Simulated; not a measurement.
# Timings for CH5AlSiZn: HF and r²SCAN

CH5AlSiZn has 9 atoms, and is taken here as neutral and with spin multiplicity 1. A run at the r²SCAN-D4/def2-SVP level (106 basis functions) took 2.3 s, on 2 threads of an Intel Xeon Platinum 8259CL (Cascade Lake). Every run below took under ten seconds.

Neighbour distances include: Zn–Si 2.43 Å, Zn–Al 2.80 Å, Al–Si 2.86 Å, Si–C 1.83 Å. Single points, run with an electronic-structure code. Each run used 2 threads of an Intel Xeon Platinum 8259CL (Cascade Lake).
- r²SCAN-D4 (def2-SVP, 106 functions; no search from other starts): 2.3 s; energy −2351.79867 hartree, HOMO–LUMO gap 2.06 eV
- HF (STO-3G, 46 functions): 2.1 s; energy −2322.08582 hartree

No cost ratio is given, since the runs differ in settings.

The r²SCAN-D4/def2-SVP run was launched with `dft run input.yaml --threads 2 --pin off --max-ram 4350MiB --events-out events.jsonl --progress --plain --runs-dir runs`.

Times are wall-clock times, each measured once on a shared host, where other jobs can slow it. The times of the program are those of a development build of December 2026. Unless noted, its times include a search for a lower state from other starts. The results hold for the settings shown, and need not be converged.
